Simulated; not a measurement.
C3H7B2Cl: results and run times by method

C3H7B2Cl (SMILES C=CB(C)BCl) has 13 atoms, and is taken here as neutral and with spin multiplicity 1. A run at the CCSD(T)/def2-TZVPP level (295 basis functions) finished in 14 min, on 4 threads of an Arm Neoverse V2.

Neighbour distances include: B–Cl 1.76 Å, C–C 1.34 Å, B–C 1.55 to 1.57 Å, B–B 1.68 Å. Single points, run with an electronic-structure code. Each run used 4 threads of an Arm Neoverse V2.

Method     Basis                       Energy (hartree)  Correlation energy (hartree)  HOMO–LUMO gap (eV)  Dipole (D)  Wall time  Notes
PBE-D4     def2-TZVPP (295 functions)  −628.06829        –                             3.40                1.56        3.4 s      also forces
r²SCAN-D4  def2-TZVPP (295 functions)  −628.36281        –                             3.89                1.65        6.5 s      also forces
B3LYP-D4   def2-TZVPP (295 functions)  −628.55182        –                             5.26                1.63        7.0 s      also forces
PBE0-D4    def2-TZVPP (295 functions)  −628.13708        –                             5.63                –           4.0 s
ωB97X-V    def2-TZVPP (295 functions)  −628.38872        –                             10.19               –           10 s
B2PLYP     def2-TZVPP (295 functions)  −628.20684        –                             –                   –           8.5 s      10 frozen orbitals
MP2        def2-QZVPP (565 functions)  −627.58624        −0.93928                      –                   –           46 s       10 frozen orbitals
CCSD(T)    def2-TZVPP (295 functions)  −627.60927        −0.98240                      –                   –           14 min     10 frozen orbitals

With matching settings and hardware, r²SCAN-D4/def2-TZVPP took about 1.9 times as long as PBE-D4/def2-TZVPP, and B3LYP-D4/def2-TZVPP about 2.1 times. No ratio to PBE-D4/def2-TZVPP is drawn for the other higher levels, since the runs differ in settings.

The CCSD(T)/def2-TZVPP run was launched with:
    dft run in.yaml --threads 4 --pin off --events-out ev --progress --plain --max-ram 10444MiB

Times are wall-clock times, each measured once on a shared host, where other jobs can slow it. The program was a development build of December 2026, and later builds may differ in speed. Unless noted, its times include a search for a lower state from other starts. Results belong to these settings; their convergence is not shown here.
